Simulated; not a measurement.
# What PBE and CCSD(T) cost for HfSiH4OI4

HfSiH4OI4 has 11 atoms, and is taken here as neutral and with spin multiplicity 1. A run at the CCSD(T)/def2-TZVPP level needed 86 s, on one NVIDIA H100 GPU and 2 threads of an AMD EPYC 7R13 (Zen 3). Every run below took under five minutes.

Neighbour distances include: Hf–I 2.70 to 2.76 Å, Hf–O 2.31 Å, Si–O 1.73 Å, Si–H 1.48 to 1.49 Å. Single points, run with an electronic-structure code. Settings: def2-TZVPP; core potential.

| Method | Energy (hartree) | Dipole (D) | Wall time | Hardware | Notes |
| --- | --- | --- | --- | --- | --- |
| LDA | −1602.87314 | 4.23 | 4.1 s | 8 threads, Intel Xeon Platinum 8375C (Ice Lake) | also forces |
| PBE-D4 | −1606.10985 | 4.22 | 5.5 s | 8 threads, Intel Xeon Platinum 8375C (Ice Lake) | also forces |
| B97M-V | −1606.21132 | 4.25 | 17 s | 8 threads, Intel Xeon Platinum 8375C (Ice Lake) | also forces |
| r²SCAN-D4 | −1606.79674 | 4.47 | 9.3 s | 8 threads, Intel Xeon Platinum 8375C (Ice Lake) | also forces |
| B3LYP-D4 | −1606.80796 | 4.55 | 13 s | 8 threads, Intel Xeon Platinum 8375C (Ice Lake) | also forces |
| PBE0-D4 | −1606.21401 | 4.55 | 14 s | 8 threads, Intel Xeon Platinum 8375C (Ice Lake) | also forces |
| ωB97M-V | −1606.16731 | 4.78 | 28 s | 8 threads, Intel Xeon Platinum 8375C (Ice Lake) | also forces |
| B2PLYP | −1605.42616 | – | 18 s | 8 threads, Intel Xeon Platinum 8375C (Ice Lake) |  |
| MP2 | −1603.35291 | – | 14 s | 8 threads, Intel Xeon Platinum 8375C (Ice Lake) |  |
| CCSD(T) | −1603.30926 | – | 86 s | 1 × NVIDIA H100 + 2 threads, AMD EPYC 7R13 (Zen 3) |  |

At the same numerical settings on the same kind of machine, r²SCAN-D4 took about 1.7 times as long as PBE-D4, and ωB97M-V about 5.1 times. No ratio to PBE-D4 is drawn for B2PLYP, MP2 or CCSD(T), since the runs differ in hardware or settings.

The MP2 run was launched with `dft run input.yaml --threads 8 --pin off --max-ram 18432MiB --backend cpu --events-out ev --progress --plain --runs-dir out`.

Times are wall-clock times, each measured once on a shared host, where other jobs can slow it. Other jobs may have used the GPU too. The times of the program are those of a development build of December 2026. Unless noted, its times include a search for a lower state from other starts. The results hold for the settings shown, and need not be converged.
